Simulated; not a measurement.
# CHMgO at 6 levels of theory: results, times and hardware

CHMgO has 4 atoms, and is taken here with a charge of +1 and with spin multiplicity 1. A run at the CCSD(T)/def2-TZVPP level (108 basis functions) needed 2.9 s, on 2 threads of an Arm Neoverse V1. Every run below took under ten seconds.

Neighbour distances: Mg–O 2.12 Å, C–O 1.14 Å, Mg–H 1.66 Å. Single points, computed with an electronic-structure code. Settings: def2-TZVPP (108 functions). Hardware for each run: 2 threads of an Arm Neoverse V1.
- PBE-D4: 1.6 s; energy −313.49591 hartree
- r²SCAN-D4: 3.5 s; energy −313.65974 hartree
- B3LYP-D4: 1.0 s; energy −313.77676 hartree
- PBE0-D4: 0.85 s; energy −313.51362 hartree, HOMO–LUMO gap 6.16 eV
- ωB97M-V: 3.5 s; energy −313.71562 hartree
- CCSD(T) (3 frozen orbitals): 2.9 s; energy −313.29093 hartree, correlation energy −0.57264 hartree

With matching settings and hardware, r²SCAN-D4 took about 2.2 times as long as PBE-D4, ωB97M-V about 2.2 times and CCSD(T) about 1.8 times. No ratio to PBE-D4 is drawn for PBE0-D4, because of a very short run.

The CCSD(T) run was launched with `dft run in.yaml --threads 2 --pin off --events-out ev --progress --plain --max-ram 4352MiB`.

Times are wall-clock times, each measured once on a shared host, where other jobs can slow it. The times of the program are those of a development build of December 2026. Unless noted, its times include a search for a lower state from other starts. The results hold for the settings shown, and need not be converged.
